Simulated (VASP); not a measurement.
Be3Te2O: results and run times by method

The system is a crystal of composition Be3Te2O. A run at the r²SCAN level (12 atoms, 6×6×4 k mesh) finished in 6.5 min in VASP, with 4 MPI ranks on an Intel Xeon Platinum 8488C (Sapphire Rapids). Every run below took under ten minutes.

Cell: 12 atoms, space group Cmc2_1, edges of 6.201, 6.201 and 6.775 Å, angles of 90°, 90° and 59.4°, 18.69 Å³ per atom. Single points with forces and stress, run with VASP 6.6.1. Settings: plane waves to 520 eV with PAW (Be, O, Te); no spin polarisation.

Method  k mesh  Gap (eV)  Pressure (GPa)  Largest force (eV/Å)  Wall time  Hardware
PBE     3×3×3   1.95      0.0             0.010                 31 s       1 MPI rank, Intel Xeon Platinum 8488C (Sapphire Rapids)
r²SCAN  6×6×4   2.34      −0.6            0.137                 6.5 min    4 MPI ranks, Intel Xeon Platinum 8488C (Sapphire Rapids)

No cost ratio is given, since the runs differ in hardware and settings. A busy host probably lengthened the run of r²SCAN.

The r²SCAN run was launched with:
    mpirun -np 4 vasp_std > vasp.out

Times are wall-clock times, each measured once on a shared host, where other jobs can slow it. Gaps are read on the k mesh, which can miss the band edges. The results hold for the settings shown, and need not be converged.
